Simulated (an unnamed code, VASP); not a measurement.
# NbCd5: results and run times by method

The system is a crystal of composition NbCd5. A run at the r²SCAN level (6 atoms, 7×7×7 k mesh) took 24 min in VASP, with 1 MPI rank on an Intel Xeon Platinum 8481C (Sapphire Rapids).

Starting cell: 6 atoms, space group P6/mmm, edges of 4.834, 4.834 and 6.227 Å, angles of 90°, 90° and 120°, 21.01 Å³ per atom. Relaxation of cell and atoms, computed with the unnamed code. Settings: plane waves to 420 eV with PAW; a 6×6×4 k mesh; no spin polarisation; PBE. Result: relaxed volume 21.06 Å³/atom, no gap.

Another cell: 6 atoms, space group P6/mmm, edges of 5.930, 5.930 and 4.724 Å, angles of 90°, 90° and 120°, 23.98 Å³ per atom. Single point with forces and stress, computed with VASP 6.6.1. Settings: plane waves to 550 eV with PAW (Cd, Nb_sv); a 7×7×7 k mesh; no spin polarisation. r²SCAN took 24 min with 1 MPI rank on an Intel Xeon Platinum 8481C (Sapphire Rapids). Result: no gap, pressure −7.0 GPa.

The time of r²SCAN includes a first step with PBE, which took 6.9 min.

Each step of the r²SCAN run was launched with `mpirun -np 1 vasp_std > vasp.out`.

Each time is the wall time of a single run on a shared host, where other jobs can slow it. Results belong to these settings; their convergence is not shown here.
